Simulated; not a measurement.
# C3H12BFN2 at 3 levels of theory: results, times and hardware

C3H12BFN2 (SMILES C[N+](C)(C)[BH-](N)F) has 19 atoms, and is taken here as neutral and with spin multiplicity 1. A run at the CCSD(T)/def2-SVP level (158 basis functions) took 59 s, on 4 threads of an Arm Neoverse V1. Every run below took under five minutes.

Neighbour distances include: B–F 1.40 Å, C–N 1.47 Å, B–N 1.48 to 1.74 Å, N–H 1.02 Å. Single points, run with an electronic-structure code. Each one ran with 4 threads of an Arm Neoverse V1.

| Method | Basis | Energy (hartree) | Correlation energy (hartree) | Wall time | Notes |
| --- | --- | --- | --- | --- | --- |
| MP2 | def2-TZVPP (385 functions) | −355.18446 | −1.34425 | 13 s | 7 frozen orbitals |
| CCSD(T) | def2-SVP (158 functions) | −354.61300 | −1.17888 | 59 s | 7 frozen orbitals |

No ratio is drawn from the two times, since the runs differ in settings.

Another geometry was used too. Neighbour distances include: B–F 1.39 Å, C–N 1.46 Å, B–N 1.47 to 1.76 Å, N–H 1.01 Å. Single point, computed with an electronic-structure code. Settings: def2-SVP (158 functions); no search from other starts. r²SCAN-D4 took 2.1 s on 4 threads of an Arm Neoverse V1. Result: energy −355.36807 hartree.

The CCSD(T)/def2-SVP run was launched with `dft run input.yaml --threads 4 --pin off --max-ram 7830MiB --events-out events.jsonl --progress --plain --runs-dir runs`.

Each time is the wall time of a single run on a shared host, where other jobs can slow it. The times of the program are those of a development build of December 2026. Unless noted, its times include a search for a lower state from other starts. The results hold for the settings shown, and need not be converged.
